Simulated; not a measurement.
# What PBE and CCSD(T) cost for TiSiN4H12O

TiSiN4H12O has 19 atoms, and is taken here as neutral and with spin multiplicity 1. A run at the CCSD(T)/def2-TZVPP level took 21 s, on one NVIDIA H100 GPU and 4 threads of an AMD EPYC 7R13 (Zen 3). Every run below took under a minute.

Neighbour distances include: Ti–Si 3.23 Å, Ti–O 1.87 Å, Ti–N 1.88 to 2.38 Å, Si–O 1.65 Å. Single points, run with an electronic-structure code. Settings: def2-TZVPP.

| Method | Energy (hartree) | Dipole (D) | Wall time | Hardware | Notes |
| --- | --- | --- | --- | --- | --- |
| LDA | −1435.19368 | 3.34 | 2.9 s | 8 threads, Intel Xeon 6975P-C (Granite Rapids) | also forces |
| PBE-D4 | −1440.06807 | 3.38 | 4.1 s | 8 threads, Intel Xeon 6975P-C (Granite Rapids) | also forces |
| B97M-V | −1440.42851 | 3.56 | 10 s | 8 threads, Intel Xeon 6975P-C (Granite Rapids) | also forces |
| r²SCAN-D4 | −1440.56999 | 3.45 | 5.0 s | 8 threads, Intel Xeon 6975P-C (Granite Rapids) | also forces |
| B3LYP-D4 | −1440.85000 | 3.40 | 9.2 s | 8 threads, Intel Xeon 6975P-C (Granite Rapids) | also forces |
| PBE0-D4 | −1440.11042 | 3.45 | 6.9 s | 8 threads, Intel Xeon 6975P-C (Granite Rapids) | also forces |
| ωB97M-V | −1440.55723 | 3.48 | 15 s | 8 threads, Intel Xeon 6975P-C (Granite Rapids) | also forces |
| PBE-QIDH | −1439.86284 | – | 10 s | 8 threads, Intel Xeon 6975P-C (Granite Rapids) |  |
| MP2 | −1439.02479 | – | 9.9 s | 8 threads, Intel Xeon 6975P-C (Granite Rapids) |  |
| CCSD(T) | −1439.15172 | – | 21 s | 1 × NVIDIA H100 + 4 threads, AMD EPYC 7R13 (Zen 3) |  |

With matching settings and hardware, r²SCAN-D4 took about 1.2 times as long as PBE-D4, and ωB97M-V about 3.6 times. No ratio to PBE-D4 is drawn for PBE-QIDH, MP2 or CCSD(T), since the runs differ in hardware or settings.

The MP2 run was launched with `dft run input.yaml --threads 8 --pin off --max-ram 18432MiB --backend cpu --events-out ev --progress --plain --runs-dir out`.

Each time is the wall time of a single run on a shared host, where other jobs can slow it. Other jobs may have used the GPU too. The program was a development build of December 2026, and later builds may differ in speed. Unless noted, its times include a search for a lower state from other starts. Results belong to these settings; their convergence is not shown here.
